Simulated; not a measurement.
Timings for TiW17S35: PBE, r²SCAN and more

The system is a supercell of composition TiW17S35 with a charge of −1 per cell. A run at the r²SCAN level (53 atoms, 1×1×1 shifted k mesh) needed 10 s, on one NVIDIA H100 GPU and 2 threads of an AMD EPYC 7R13 (Zen 3). Every run below took under a minute.

Cell: 53 atoms, edges of 9.381, 9.381 and 12.165 Å, angles of 90°, 90° and 120°, 17.49 Å³ per atom. Single points with forces, computed with an electronic-structure code. Settings: a 1×1×1 shifted k mesh; spin-polarised; total moment held. Each run used one NVIDIA H100 GPU and 2 threads of an AMD EPYC 7R13 (Zen 3).

Method  Basis                         Gap (eV)  Largest force (eV/Å)  Net moment (μB)  Wall time
LDA     PAW (an earlier set), 420 eV  0.13      0.478                 1.00             6.0 s
PBE     PAW (an earlier set), 550 eV  0.21      0.035                 1.00             4.0 s
r²SCAN  PAW (an earlier set), 500 eV  0.36      0.308                 1.00             10 s

No ratio to PBE is drawn for r²SCAN, since the runs differ in settings.

Times are wall-clock times, each measured once on a host shared with other jobs, which makes it rough. Other jobs may have used the GPU too. The times of the program are those of a development build of December 2026. With spin, its times can include a search for a lower state. Gaps lie between the cell's highest filled and lowest empty level on the k mesh. The 1×1×1 mesh is coarse, and a denser one would cost more. Some runs may not have reached the lowest state. The results hold for the settings shown, and need not be converged.
